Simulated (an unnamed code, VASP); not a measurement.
# Timings for Ba2SrWO6: PBE and r²SCAN

The system is a periodic cell of composition Ba2SrWO6. A run at the r²SCAN level (40 atoms, 3×3×3 k mesh) finished in 2.5 min in the unnamed code, on 1 thread of an AMD EPYC 7R43 (Zen 3).

Cell: 40 atoms, space group Pn-3, edges of 8.725 Å, angles of 90°, 16.60 Å³ per atom. Single points with forces, stress, populations and field gradients, computed with the unnamed code. Settings: a 3×3×3 k mesh; no spin polarisation. Hardware for each run: 1 thread of an AMD EPYC 7R43 (Zen 3).
- PBE (plane waves to 420 eV with PAW): 86 s; gap 2.77 eV, pressure −3.2 GPa, largest force 0.500 eV/Å
- r²SCAN (plane waves to 500 eV with PAW): 2.5 min; gap 3.12 eV, pressure −6.3 GPa, largest force 0.867 eV/Å

No cost ratio is given, since the runs differ in settings.

The cell is the same as above. Single point with forces, stress and field gradients, run with VASP 6.6.1. Settings: plane waves to 580 eV with PAW (Ba_sv, O, Sr_sv, W_sv); a 3×3×3 k mesh; no spin polarisation. r²SCAN result: gap 3.11 eV, pressure −4.9 GPa, largest force 0.728 eV/Å.

The forces show that the atoms are well away from equilibrium.

The r²SCAN (unnamed code) run was launched with `dft run input.yaml --threads 1 --pin off --max-ram 2560MiB --backend cpu --events-out ev --progress --plain --runs-dir out`.

Times are wall-clock times, each measured once on a shared host, where other jobs can slow it. The unnamed code was a development build of December 2026, and later builds may differ in speed. Gaps are read on the k mesh, which can miss the band edges. The results hold for the settings shown, and need not be converged.
